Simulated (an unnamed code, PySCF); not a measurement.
# C4H6BFO2 at 3 levels of theory: results, times and hardware

C4H6BFO2 (SMILES CC1=C(F)C=[O+][BH2-]O1) has 14 atoms, and is taken here as neutral and with spin multiplicity 1. An NMR calculation at the PBE0/pcSseg-1 level (166 basis functions) took 23 s in PySCF, on 1 thread of an Arm Neoverse V1.

Neighbour distances include: C–F 1.36 Å, C–O 1.26 Å, B–O 1.55 Å, C–C 1.38 to 1.49 Å. NMR calculations, computed with PySCF 2.14.0 (with in-house routines). Settings: density fitting. Each run used 1 thread of an Arm Neoverse V1.

| Method | Basis | Mean C shielding (ppm) | Mean H shielding (ppm) | HOMO–LUMO gap (eV) | Wall time | Notes |
| --- | --- | --- | --- | --- | --- | --- |
| KT3 | IGLO-II (212 functions) | 67.6 | 28.58 | 2.45 | 38 s |  |
| PBE0 | pcSseg-1 (166 functions) | 52.0 | 27.94 | 4.36 | 23 s | also field gradients and a triplet excitation |

No ratio is drawn from the two times, since the runs differ in settings.

Neighbour distances include: C–F 1.36 Å, C–O 1.26 Å, B–O 1.55 Å, C–C 1.38 to 1.49 Å. Single point, computed with the unnamed code. Settings: def2-SVP (142 functions); no search from other starts. r²SCAN-D4 result: energy −430.64698 hartree.

The r²SCAN-D4/def2-SVP run was launched with `dft run input.yaml --threads 4 --pin off --max-ram 7830MiB --events-out events.jsonl --progress --plain --runs-dir runs`.

Each time is the wall time of a single run on a host shared with other jobs, which makes it rough. The results hold for the settings shown, and need not be converged.
